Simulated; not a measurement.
C5H6ClNS: results and run times by method

C5H6ClNS (SMILES CC(C#N)=C(S)CCl) has 14 atoms, and is taken here as neutral and with spin multiplicity 3, which need not be its ground state. A run at the PBE0/def2-SVPD level (222 basis functions) took 22 s, on 2 threads of an Arm Neoverse V2.

Neighbour distances include: C–Cl 1.81 Å, C–S 1.76 Å, C–N 1.18 Å, C–C 1.38 to 1.51 Å. Single point, run with an electronic-structure code. Settings: def2-SVPD (222 functions); unrestricted. PBE0 took 22 s on 2 threads of an Arm Neoverse V2. Result: energy −1106.13512 hartree.

Another geometry was used too. Neighbour distances include: C–Cl 1.80 Å, C–S 1.76 Å, C–N 1.15 Å, C–C 1.35 to 1.50 Å. Single point, run with an electronic-structure code. Settings: def2-SVP (150 functions); unrestricted; no search from other starts. r²SCAN-D4 took 9.9 s on 2 threads of an Arm Neoverse V2. Result: energy −1106.49218 hartree.

The PBE0/def2-SVPD run was launched with:
    dft run input.yaml --threads 2 --pin off --max-ram 5220MiB --events-out events.jsonl --progress --plain --runs-dir runs

Times are wall-clock times, each measured once on a host shared with other jobs, which makes it rough. The times of the program are those of a development build of December 2026. Unless noted, its times include a search for a lower state from other starts. Results belong to these settings; their convergence is not shown here.
